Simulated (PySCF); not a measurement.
# How long does PBE0 take for C7H12Ge?

C7H12Ge (SMILES C#[C][GeH]1[CH2]CCC[CH2]1) has 20 atoms, and is taken here as neutral and with spin multiplicity 1. An NMR calculation at the PBE0/pcSseg-1 level (220 basis functions) took 2.2 min in PySCF, on 1 thread of an Intel Xeon at 2.5 GHz. Every run below took under five minutes.

Neighbour distances: Ge–C 1.91 to 1.96 Å, C–C 1.22 to 1.53 Å, Ge–H 1.54 Å, C–H 1.08 to 1.11 Å. NMR calculations, computed with PySCF 2.14.0 (with in-house routines). Settings: pcSseg-1 (220 functions); density fitting. Each run used 1 thread of an Intel Xeon at 2.5 GHz.

| Method | Mean C shielding (ppm) | Mean H shielding (ppm) | HOMO–LUMO gap (eV) | Wall time | Notes |
| --- | --- | --- | --- | --- | --- |
| KT2 | 140.5 | 29.36 | 5.74 | 3.1 min |  |
| PBE0 | 140.8 | 29.62 | 7.88 | 2.2 min | also field gradients |

No ratio is drawn from the two times, since the runs differ in settings.

Times are wall-clock times, each measured once on a shared host, where other jobs can slow it. The results hold for the settings shown, and need not be converged.
